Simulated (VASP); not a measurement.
# The cost of calculations on CoAl16O24

The system is a supercell of composition CoAl16O24 with a charge of +2 per cell. A run at the r²SCANh level (41 atoms, 1×1×1 k mesh) needed 2.0 h in VASP, with 1 MPI rank on an Intel Xeon.

Starting cell: 41 atoms, edges of 5.181, 10.361 and 10.361 Å, angles of 55.3°, 8.54 Å³ per atom. Relaxation of the atoms, run with VASP 6.6.1. Further output: populations. Settings: plane waves to 520 eV with PAW (Al, Co, O); a 1×1×1 k mesh; spin-polarised; total moment held. PBE took 32 min on one NVIDIA H100 GPU and 1 MPI rank on an AMD EPYC 7R13 (Zen 3). Result: net moment 1.00 μB.

A busy host probably lengthened the run of PBE.

Cell: 41 atoms, edges of 5.181, 10.361 and 10.361 Å, angles of 55.3°, 8.54 Å³ per atom. Its atoms' positions may differ from those above. Single point with forces, stress and populations, run with VASP 6.6.1. Settings: plane waves to 580 eV with PAW (Al, Co, O); a 1×1×1 k mesh; spin-polarised; total moment held. r²SCANh (PRECFOCK = Fast) took 2.0 h with 1 MPI rank on an Intel Xeon. Result: largest force 0.590 eV/Å, net moment 1.00 μB.

The forces show that the atoms are well away from equilibrium. The time of r²SCANh includes a first step with PBE, which took 6.5 min.

Each step of the r²SCANh run was launched with `mpirun -np 1 vasp_gam > vasp.out`.

Each time is the wall time of a single run on a shared host, where other jobs can slow it. Other jobs may have used the GPU too. The 1×1×1 mesh is coarse, and a denser one would cost more. The results hold for the settings shown, and need not be converged.
